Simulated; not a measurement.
# Timings for Si2H4S: PBE, CCSD(T) and more

Si2H4S has 7 atoms, and is taken here as neutral and with spin multiplicity 1. A run at the CCSD(T)/def2-TZVPP level (182 basis functions) finished in 42 s, on 2 threads of an Arm Neoverse N1. Every run below took under a minute.

Neighbour distances: Si–Si 2.10 Å, S–H 1.34 Å, Si–H 1.49 to 1.72 Å. No bond of normal length joins Si2H2 and H2S, which come within 3.39 Å. Single points, run with an electronic-structure code. Settings: def2-TZVPP (182 functions). Each run used 2 threads of an Arm Neoverse N1.

| Method | Energy (hartree) | Correlation energy (hartree) | HOMO–LUMO gap (eV) | Wall time | Notes |
| --- | --- | --- | --- | --- | --- |
| PBE-D4 | −979.03872 | – | – | 2.8 s |  |
| r²SCAN-D4 | −979.41729 | – | – | 6.0 s |  |
| B3LYP-D4 | −979.57252 | – | – | 4.0 s |  |
| PBE0-D4 | −979.11859 | – | 3.99 | 4.2 s |  |
| ωB97M-V | −979.42482 | – | – | 15 s |  |
| CCSD(T) | −978.13130 | −0.50569 | – | 42 s | 15 frozen orbitals |

At the same numerical settings on the same kind of machine, r²SCAN-D4 took about 2.1 times as long as PBE-D4, ωB97M-V about 5.3 times and CCSD(T) about 15 times.

The CCSD(T) run was launched with `dft run in.yaml --threads 2 --pin off --events-out ev --progress --plain --max-ram 4352MiB`.

Each time is the wall time of a single run on a shared host, where other jobs can slow it. The times of the program are those of a development build of December 2026. Unless noted, its times include a search for a lower state from other starts. The results hold for the settings shown, and need not be converged.
